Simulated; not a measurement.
# The cost of calculations on GeSiNH

GeSiNH has 4 atoms, and is taken here as neutral and with spin multiplicity 3, which need not be its ground state. A run at the CCSDT(Q)/cc-pVDZ level (64 basis functions) took 4.0 min, on 1 thread of an Intel Xeon Platinum 8259CL (Cascade Lake).

Neighbour distances: Ge–Si 2.26 Å, Ge–N 1.70 Å, N–H 1.02 Å. Single points, computed with an electronic-structure code. Each run used 1 thread of an Intel Xeon Platinum 8259CL (Cascade Lake).

| Method | Basis | Energy (hartree) | Correlation energy (hartree) | Wall time | Notes |
| --- | --- | --- | --- | --- | --- |
| PBE | cc-pVDZ (64 functions) | −2421.19510 | – | 2.5 s | unrestricted |
| B97M-V | cc-pVDZ (64 functions) | −2421.23606 | – | 9.0 s | unrestricted |
| r²SCAN | cc-pVDZ (64 functions) | −2421.64549 | – | 8.5 s | unrestricted |
| HF | cc-pVDZ (64 functions) | −2419.19245 | – | 10 s | unrestricted |
| B3LYP | cc-pVDZ (64 functions) | −2421.77096 | – | 4.9 s | unrestricted |
| HSE06 | cc-pVDZ (64 functions) | −2421.25536 | – | 7.5 s | unrestricted |
| ωB97M-V | cc-pVDZ (64 functions) | −2421.55216 | – | 16 s | unrestricted |
| B2PLYP | cc-pVDZ (64 functions) | −2421.11427 | – | 10 s | 20 frozen orbitals; unrestricted |
| RPA@PBE | cc-pVDZ (64 functions) | −2419.68290 | −0.53930 | 5.5 s | 20 frozen orbitals; unrestricted |
| SC-NEVPT2(6,4) | STO-3G (33 functions) | −2391.62015 | – | 8.5 s | frozen core; restricted open-shell |
| CCSD(T) | cc-pVDZ (64 functions) | −2419.54663 | −0.35418 | 39 s | 20 frozen orbitals; unrestricted |
| CCSDT(Q) | cc-pVDZ (64 functions) | −2419.55206 | −0.35961 | 4.0 min | 20 frozen orbitals; unrestricted |

No ratio to PBE/cc-pVDZ is drawn for the higher levels, because of different settings or searches for a lower state. ⟨S²⟩ of the unrestricted determinant reaches 2.29, against 2.00 for a pure spin state. CCSDT(Q)/cc-pVDZ lies 5.43 millihartree below CCSD(T)/cc-pVDZ. The T1 diagnostic reaches 0.067, so coupled cluster is less dependable here than usual.

The CCSDT(Q)/cc-pVDZ run was launched with `dft run in.yaml --threads 1 --pin off --events-out ev --progress --plain --max-ram 2393MiB`.

Times are wall-clock times, each measured once on a host shared with other jobs, which makes it rough. The program was a development build of December 2026, and later builds may differ in speed. Unless noted, its times include a search for a lower state from other starts. Results belong to these settings; their convergence is not shown here.
